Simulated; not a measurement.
Sb3P at 3 levels of theory: results, times and hardware

Sb3P has 4 atoms, and is taken here as neutral and with spin multiplicity 3, which need not be its ground state. A run at the PBE0-D4/def2-TZVP level (187 basis functions) took 32 s, on 2 threads of an Arm Neoverse V1. Every run below took under a minute.

Neighbour distances: Sb–Sb 2.82 Å, Sb–P 2.57 Å. Single points, computed with an electronic-structure code. Settings: def2-TZVP (187 functions); unrestricted; no search from other starts; core potential. Each run used 2 threads of an Arm Neoverse V1.

Method     Energy (hartree)  Wall time  Notes
PBE-D4     −1062.00318       20 s       started from an earlier run
r²SCAN-D4  −1062.40928       46 s       started from an earlier run
PBE0-D4    −1062.05209       32 s

No ratio to PBE-D4 is drawn for r²SCAN-D4 or PBE0-D4, because of different settings or a start from an earlier run.

The PBE0-D4 run was launched with:
    dft run in.yaml --threads 2 --pin off --events-out ev --progress --plain --max-ram 4352MiB

Times are wall-clock times, each measured once on a host shared with other jobs, which makes it rough. The times of the program are those of a development build of December 2026. The results hold for the settings shown, and need not be converged.
